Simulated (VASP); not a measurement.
# InClF2 at 2 levels of theory: results, times and hardware

The system is InClF2 in a periodic box. A run at the PBE0-D3(BJ) level (4 atoms, 1×1×1 k mesh) took 10 min in VASP, with 1 MPI rank on an Intel Xeon Platinum 8259CL (Cascade Lake).

Cell: 4 atoms, edges of 12.000, 12.000 and 13.000 Å, angles of 90°. Single points with forces and stress, computed with VASP 6.6.1. Settings: plane waves to 520 eV with PAW (Cl, F, In_d); a 1×1×1 k mesh; no spin polarisation. Each run used 1 MPI rank on an Intel Xeon Platinum 8259CL (Cascade Lake).

| Method | Gap (eV) | Largest force (eV/Å) | Wall time | Notes |
| --- | --- | --- | --- | --- |
| PBE | 4.32 | 0.754 | 4.1 min |  |
| PBE0-D3(BJ) | 6.71 | 0.224 | 10 min | PRECFOCK = Fast; also fields on a grid |

No cost ratio is given, since the runs differ in settings. From PBE to PBE0-D3(BJ) the gap goes from 4.32 to 6.71 eV. The time of PBE0-D3(BJ) includes a first step with PBE, which took 3.7 min.

Each step of the PBE0-D3(BJ) run was launched with `mpirun -np 1 vasp_gam > vasp.out`.

Times are wall-clock times, each measured once on a shared host, where other jobs can slow it. Gaps lie between the cell's highest filled and lowest empty level on the k mesh. The results hold for the settings shown, and need not be converged.
